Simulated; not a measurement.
The cost of calculations on CH2FSSn

CH2FSSn (SMILES C=[S]=[Sn][F]) has 6 atoms, and is taken here as neutral and with spin multiplicity 2. A run at the CCSD(T)/def2-SVP level (82 basis functions) finished in 79 s, on 1 thread of an AMD EPYC (Zen 3). Every run below took under five minutes.

Neighbour distances: Sn–S 2.55 Å, Sn–F 2.00 Å, C–S 1.69 Å, C–H 1.10 Å. Single points, run with an electronic-structure code. Settings: unrestricted; core potential. Each run used 1 thread of an AMD EPYC (Zen 3).

Method   Basis                       Energy (hartree)  Correlation energy (hartree)  Wall time  Notes
MP2      def2-TZVPP (182 functions)  −750.32739        −0.87754                      54 s       11 frozen orbitals
CCSD(T)  def2-SVP (82 functions)     −749.70842        −0.58025                      79 s       11 frozen orbitals

No ratio is drawn from the two times, since the runs differ in settings.

Another geometry was used too. Neighbour distances: Sn–S 2.49 Å, Sn–F 2.06 Å, C–S 1.69 Å, C–H 1.07 Å. Single point, computed with an electronic-structure code. Settings: def2-SVP (82 functions); unrestricted; no search from other starts; core potential. r²SCAN-D4 took 9.3 s on 1 thread of an AMD EPYC (Zen 3). Result: energy −751.41518 hartree.

The CCSD(T)/def2-SVP run was launched with:
    dft run input.yaml --threads 1 --pin off --max-ram 2610MiB --events-out events.jsonl --progress --plain --runs-dir runs

Times are wall-clock times, each measured once on a shared host, where other jobs can slow it. The program was a development build of December 2026, and later builds may differ in speed. Unless noted, its times include a search for a lower state from other starts. The results hold for the settings shown, and need not be converged.
